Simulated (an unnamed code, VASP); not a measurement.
# ZnO at 2 levels of theory: results, times and hardware

The system is a periodic cell of composition ZnO. A run at the r²SCAN level (36 atoms, 2×2×2 shifted k mesh) finished in 14 min in VASP, with 1 MPI rank on a virtual AMD Turin.

Starting cell: 36 atoms, space group P1, edges of 7.648 Å, angles of 78.6°, 11.78 Å³ per atom. Relaxation of the atoms, run with the unnamed code. Settings: plane waves to 420 eV with PAW; a 2×2×2 shifted k mesh; no spin polarisation. PBEsol result: gap 1.98 eV.

Another cell: 36 atoms, space group P6_3mc, edges of 7.653 Å, angles of 78.7°, 11.81 Å³ per atom. Single point with forces and stress, computed with VASP 6.6.1. Settings: plane waves to 520 eV with PAW (O, Zn); a 2×2×2 shifted k mesh; no spin polarisation. r²SCAN took 14 min with 1 MPI rank on a virtual AMD Turin. Result: gap 2.44 eV, pressure 1.0 GPa, largest force 0.015 eV/Å.

The time of r²SCAN includes a first step with PBE, which took 4.2 min. A busy host probably lengthened the run of r²SCAN.

Each step of the r²SCAN run was launched with `mpirun -np 1 vasp_std > vasp.out`.

Each time is the wall time of a single run on a host shared with other jobs, which makes it rough. Gaps are read on the k mesh, which can miss the band edges. The results hold for the settings shown, and need not be converged.
